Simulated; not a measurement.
# How long does r²SCAN take for CHCl2FSi?

CHCl2FSi has 6 atoms, and is taken here as neutral and with spin multiplicity 1. A run at the r²SCAN-D4/def2-SVP level (87 basis functions) needed 1.6 s, on 1 thread of an Intel Xeon 6975P-C (Granite Rapids).

Neighbour distances: Si–Cl 2.05 Å, C–Cl 1.63 Å, Si–F 1.63 Å, C–H 1.11 Å. No bond of normal length joins CHCl and SiClF, which come within 2.96 Å. Single points, computed with an electronic-structure code. Each run used 1 thread of an Intel Xeon 6975P-C (Granite Rapids).

| Method | Basis | Energy (hartree) | HOMO–LUMO gap (eV) | Wall time | Notes |
| --- | --- | --- | --- | --- | --- |
| r²SCAN-D4 | def2-SVP (87 functions) | −1347.72549 | 1.47 | 1.6 s | no search from other starts |
| HF | STO-3G (38 functions) | −1330.65707 | – | 0.16 s |  |

No cost ratio is given, since the runs differ in settings.

The r²SCAN-D4/def2-SVP run was launched with `dft run input.yaml --threads 1 --pin off --max-ram 2610MiB --events-out events.jsonl --progress --plain --runs-dir runs`.

Times are wall-clock times, each measured once on a host shared with other jobs, which makes it rough. The program was a development build of December 2026, and later builds may differ in speed. Unless noted, its times include a search for a lower state from other starts. The results hold for the settings shown, and need not be converged.
